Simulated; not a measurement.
# What HF and r²SCAN cost for C2H4AlP

C2H4AlP (SMILES [AlH2][P]1C=C1) has 8 atoms, and is taken here as neutral and with spin multiplicity 1. A run at the r²SCAN-D4/def2-SVP level (84 basis functions) needed 2.1 s, on 2 threads of an Intel Xeon at 2.5 GHz (Skylake/Cascade Lake). Every run below took under ten seconds.

Neighbour distances include: Al–P 2.34 Å, C–P 1.86 to 1.91 Å, C–C 1.30 Å, Al–H 1.56 Å. Single points, computed with an electronic-structure code. Each one ran with 2 threads of an Intel Xeon at 2.5 GHz (Skylake/Cascade Lake).
- r²SCAN-D4 (def2-SVP, 84 functions; no search from other starts): 2.1 s; energy −661.94500 hartree, HOMO–LUMO gap 2.73 eV
- HF (STO-3G, 32 functions): 0.35 s; energy −652.91272 hartree

No ratio is drawn from the two times, since the runs differ in settings.

The r²SCAN-D4/def2-SVP run was launched with `dft run input.yaml --threads 2 --pin off --max-ram 4350MiB --events-out events.jsonl --progress --plain --runs-dir runs`.

Times are wall-clock times, each measured once on a shared host, where other jobs can slow it. The program was a development build of December 2026, and later builds may differ in speed. Unless noted, its times include a search for a lower state from other starts. Results belong to these settings; their convergence is not shown here.
